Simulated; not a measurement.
# The cost of calculations on C7H12CuNO

C7H12CuNO has 22 atoms, and is taken here as neutral and with spin multiplicity 3, which need not be its ground state. A run at the PBE0-D4/def2-TZVP level (396 basis functions) took 89 s, on 4 threads of an Arm Neoverse V1. Every run below took under five minutes.

Neighbour distances include: Cu–O 1.92 Å, Cu–N 1.91 Å, Cu–C 1.98 to 1.99 Å, C–O 1.28 Å. Single points, run with an electronic-structure code. Settings: def2-TZVP (396 functions); unrestricted; no search from other starts. Each run used 4 threads of an Arm Neoverse V1.
- PBE-D4 (started from an earlier run): 25 s; energy −2043.83191 hartree
- r²SCAN-D4 (started from an earlier run): 45 s; energy −2044.33468 hartree
- PBE0-D4: 89 s; energy −2043.84579 hartree

No ratio to PBE-D4 is drawn for r²SCAN-D4 or PBE0-D4, because of different settings or a start from an earlier run.

The PBE0-D4 run was launched with `dft run in.yaml --threads 4 --pin off --events-out ev --progress --plain --max-ram 6963MiB`.

Each time is the wall time of a single run on a host shared with other jobs, which makes it rough. The program was a development build of December 2026, and later builds may differ in speed. Results belong to these settings; their convergence is not shown here.
